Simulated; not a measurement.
# Timings for Ga31CAs32: PBEsol and HSE06

The system is a supercell of composition Ga31CAs32 with a charge of −1 per cell. A run at the HSE06 level (64 atoms, 1×1×1 shifted k mesh) finished in 68 s, on one NVIDIA GB300 GPU and 8 threads of an Arm Neoverse V2. Every run below took under five minutes.

Cell: 64 atoms, edges of 11.320 Å, angles of 90°, 22.67 Å³ per atom. Single point with forces, populations and analysis of states, run with an electronic-structure code. Settings: plane waves to 420 eV with PAW; a 1×1×1 shifted k mesh; no spin polarisation; symmetry off. HSE06 took 68 s on one NVIDIA GB300 GPU and 8 threads of an Arm Neoverse V2. Result: largest force 0.219 eV/Å.

At one k point in this cell, the results of HSE06 may be off.

Starting cell: 64 atoms, edges of 11.320 Å, angles of 90°, 22.67 Å³ per atom. Its atoms' positions may differ from those above. Relaxation of the atoms, run with an electronic-structure code. Further output: populations. Settings: plane waves to 420 eV with PAW; a 1×1×1 shifted k mesh; no spin polarisation; symmetry off. PBEsol took 9.0 s on one NVIDIA GB300 GPU and 8 threads of an Arm Neoverse V2. Result: gap 0.69 eV.

The HSE06 run was launched with `dft run in.yaml --threads 8 --pin off --max-ram 118750MiB --runs-dir r --events-out ev --progress --plain --backend cuda --devices 0,`.

Times are wall-clock times, each measured once on a host shared with other jobs, which makes it rough. Other jobs may have used the GPU too. The program was a development build of December 2026, and later builds may differ in speed. Gaps lie between the cell's highest filled and lowest empty level on the k mesh. The results hold for the settings shown, and need not be converged.
